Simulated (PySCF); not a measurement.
C6H8O2Si: results and run times by method

C6H8O2Si (SMILES O=c1ccocc1C[SiH3]) has 17 atoms, and is taken here as neutral and with spin multiplicity 1. An NMR calculation at the PBE0/pcSseg-1 level (200 basis functions) finished in 36 s in PySCF, on 1 thread of an Intel Xeon Platinum 8488C (Sapphire Rapids). Every run below took under a minute.

Neighbour distances include: Si–C 1.92 Å, C–O 1.22 to 1.35 Å, C–C 1.34 to 1.48 Å, Si–H 1.45 to 1.47 Å. NMR calculations, run with PySCF 2.14.0 (with in-house routines). Settings: density fitting.

Method    Basis                     Mean C shielding (ppm)  Mean H shielding (ppm)  HOMO–LUMO gap (eV)  Wall time  Hardware                                               Notes
PBE0      pcSseg-1 (200 functions)  58.7                    27.00                   5.95                36 s       1 thread, Intel Xeon Platinum 8488C (Sapphire Rapids)
mPW1PW91  6-311G** (218 functions)  62.6                    27.33                   5.95                40 s       1 thread, Arm Neoverse V2                              also field gradients

No cost ratio is given, since the runs differ in hardware and settings.

Times are wall-clock times, each measured once on a shared host, where other jobs can slow it. The results hold for the settings shown, and need not be converged.
